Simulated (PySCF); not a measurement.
# How long does PBE0 take for C3H7FGe?

C3H7FGe has 12 atoms, and is taken here as neutral and with spin multiplicity 1. An NMR calculation at the PBE0/pcSseg-1 level (144 basis functions) needed 15 s in PySCF, on 1 thread of an Arm Neoverse V1.

Neighbour distances include: Ge–F 1.89 Å, Ge–C 1.91 Å, C–C 1.29 to 1.48 Å, Ge–H 1.47 to 1.60 Å. No bond of normal length joins C3H5FGe, H and H, which come within 1.34 Å. TDDFT calculation with polarisability, run with PySCF 2.14.0 (with in-house routines). Settings: def2-SVPD (177 functions); density fitting. ωB97X-D (5 singlets and 2 triplets) took 22 s on 1 thread of an Arm Neoverse V1. Result: lowest singlet excitation 5.03 eV, HOMO–LUMO gap 9.39 eV.

The geometry is the same as above. NMR calculation with field gradients, run with PySCF 2.14.0 (with in-house routines). Settings: pcSseg-1 (144 functions); density fitting. PBE0 took 15 s on 1 thread of an Arm Neoverse V1. Result: mean C shielding 60.5 ppm, mean H shielding 23.98 ppm, HOMO–LUMO gap 5.82 eV.

Times are wall-clock times, each measured once on a host shared with other jobs, which makes it rough. The results hold for the settings shown, and need not be converged.
